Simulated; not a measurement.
# How long does CCSD(T) take for CH2S2?

CH2S2 has 5 atoms, and is taken here with a charge of +1 and with spin multiplicity 2. A run at the CCSD(T)/def2-TZVPP level (143 basis functions) finished in 42 s, on 2 threads of an Arm Neoverse V1. Every run below took under a minute.

Neighbour distances: S–S 2.07 Å, C–S 1.78 Å, C–H 1.08 Å. Single points, computed with an electronic-structure code. Settings: unrestricted. Each one ran with 2 threads of an Arm Neoverse V1.

| Method | Basis | Energy (hartree) | Correlation energy (hartree) | Wall time | Notes |
| --- | --- | --- | --- | --- | --- |
| PBE-D4 | def2-TZVPP (143 functions) | −835.01615 | – | 2.2 s |  |
| r²SCAN-D4 | def2-TZVPP (143 functions) | −835.32051 | – | 4.8 s |  |
| B3LYP-D4 | def2-TZVPP (143 functions) | −835.43318 | – | 3.1 s |  |
| PBE0-D4 | def2-TZVPP (143 functions) | −835.07419 | – | 3.2 s |  |
| ωB97M-V | def2-TZVPP (143 functions) | −835.32998 | – | 9.5 s |  |
| B2PLYP | def2-TZVPP (143 functions) | −835.10666 | – | 6.5 s | 11 frozen orbitals |
| MP2 | def2-QZVPP (257 functions) | −834.35816 | −0.52608 | 28 s | 11 frozen orbitals |
| CCSD(T) | def2-TZVPP (143 functions) | −834.36063 | −0.55291 | 42 s | 11 frozen orbitals |

No ratio to PBE-D4/def2-TZVPP is drawn for the higher levels, because of different settings or searches for a lower state.

The CCSD(T)/def2-TZVPP run was launched with `dft run in.yaml --threads 2 --pin off --events-out ev --progress --plain --max-ram 4352MiB`.

Times are wall-clock times, each measured once on a host shared with other jobs, which makes it rough. The program was a development build of December 2026, and later builds may differ in speed. Unless noted, its times include a search for a lower state from other starts. Results belong to these settings; their convergence is not shown here.
